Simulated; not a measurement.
# How long does r²SCAN take for Zr3Ti?

The system is a crystal of composition Zr3Ti. A relaxation of cell and atoms at the r²SCAN level (4 atoms, 10×10×10 k mesh) needed 2.1 min, on 1 thread of an Intel Xeon at 2.5 GHz (Skylake/Cascade Lake).

Starting cell: 4 atoms, space group Fm-3m, edges of 4.949 Å, angles of 60°, 21.43 Å³ per atom. Relaxation of cell and atoms, computed with an electronic-structure code. Settings: plane waves to 500 eV with PAW; a 10×10×10 k mesh; no spin polarisation. r²SCAN took 2.1 min on 1 thread of an Intel Xeon at 2.5 GHz (Skylake/Cascade Lake). Result: relaxed volume 21.53 Å³/atom, no gap.

Starting cell: 4 atoms, space group Fm-3m, edges of 4.942 Å, angles of 60°, 21.34 Å³ per atom. Relaxation of cell and atoms, run with an electronic-structure code. Settings: plane waves to 420 eV with PAW; a 10×10×10 k mesh; no spin polarisation. PBE took 28 s on 1 thread of an Arm Neoverse V2. Result: relaxed volume 21.46 Å³/atom, no gap.

The r²SCAN run was launched with `dft run input.yaml --threads 1 --pin off --max-ram 2560MiB --backend cpu --events-out ev --progress --plain --runs-dir out`.

Times are wall-clock times, each measured once on a host shared with other jobs, which makes it rough. The times of the program are those of a development build of December 2026. The results hold for the settings shown, and need not be converged.
